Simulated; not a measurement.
# The cost of calculations on SnSi2H3F

SnSi2H3F (SMILES F[SiH2][Si]#[SnH]) has 7 atoms, and is taken here as neutral and with spin multiplicity 1. A run at the r²SCAN-D4/def2-SVP level (91 basis functions) needed 1.5 s, on 1 thread of an Intel Xeon 6975P-C (Granite Rapids). Every run below took under ten seconds.

Neighbour distances include: Sn–Si 2.42 Å, Si–Si 2.30 Å, Si–F 1.63 Å, Sn–H 1.80 Å. Single points, run with an electronic-structure code. Each run used 1 thread of an Intel Xeon 6975P-C (Granite Rapids).
- r²SCAN-D4 (def2-SVP, 91 functions; no search from other starts; core potential): 1.5 s; energy −894.61375 hartree, HOMO–LUMO gap 0.92 eV
- HF (STO-3G, 53 functions): 0.56 s; energy −6634.13849 hartree

No ratio is drawn from the two times, since the runs differ in settings.

The r²SCAN-D4/def2-SVP run was launched with `dft run input.yaml --threads 1 --pin off --max-ram 2610MiB --events-out events.jsonl --progress --plain --runs-dir runs`.

Times are wall-clock times, each measured once on a shared host, where other jobs can slow it. The program was a development build of December 2026, and later builds may differ in speed. Unless noted, its times include a search for a lower state from other starts. The results hold for the settings shown, and need not be converged.
